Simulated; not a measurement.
The cost of calculations on C5H6NP

C5H6NP (SMILES Cc1cpccn1) has 13 atoms, and is taken here as neutral and with spin multiplicity 1. A run at the CCSD(T)/def2-SVP level (132 basis functions) took 17 s, on 4 threads of an Arm Neoverse V1. Every run below took under a minute.

Neighbour distances: C–P 1.73 to 1.74 Å, C–N 1.34 Å, C–C 1.40 to 1.51 Å, C–H 1.10 Å. Single points, run with an electronic-structure code. Each one ran with 4 threads of an Arm Neoverse V1.

Method   Basis                       Energy (hartree)  Correlation energy (hartree)  HOMO–LUMO gap (eV)  Dipole (D)  Wall time  Notes
PBE0     def2-SVPD (192 functions)   −589.53663        –                             5.40                0.60        4.8 s      also forces
MP2      def2-TZVPP (312 functions)  −589.24564        −1.14565                      –                   –           8.7 s      11 frozen orbitals
CCSD(T)  def2-SVP (132 functions)    −588.73495        −1.02681                      –                   –           17 s       11 frozen orbitals

No ratio to PBE0/def2-SVPD is drawn for MP2/def2-TZVPP or CCSD(T)/def2-SVP, since the runs differ in settings.

Another geometry was used too. Neighbour distances: C–P 1.73 to 1.74 Å, C–N 1.32 to 1.33 Å, C–C 1.38 to 1.50 Å, C–H 1.08 to 1.09 Å. Single point, run with an electronic-structure code. Settings: def2-SVP (132 functions); no search from other starts. r²SCAN-D4 took 2.0 s on 4 threads of an Arm Neoverse V1. Result: energy −589.77380 hartree.

The CCSD(T)/def2-SVP run was launched with:
    dft run input.yaml --threads 4 --pin off --max-ram 7830MiB --events-out events.jsonl --progress --plain --runs-dir runs

Each time is the wall time of a single run on a shared host, where other jobs can slow it. The times of the program are those of a development build of December 2026. Unless noted, its times include a search for a lower state from other starts. Results belong to these settings; their convergence is not shown here.
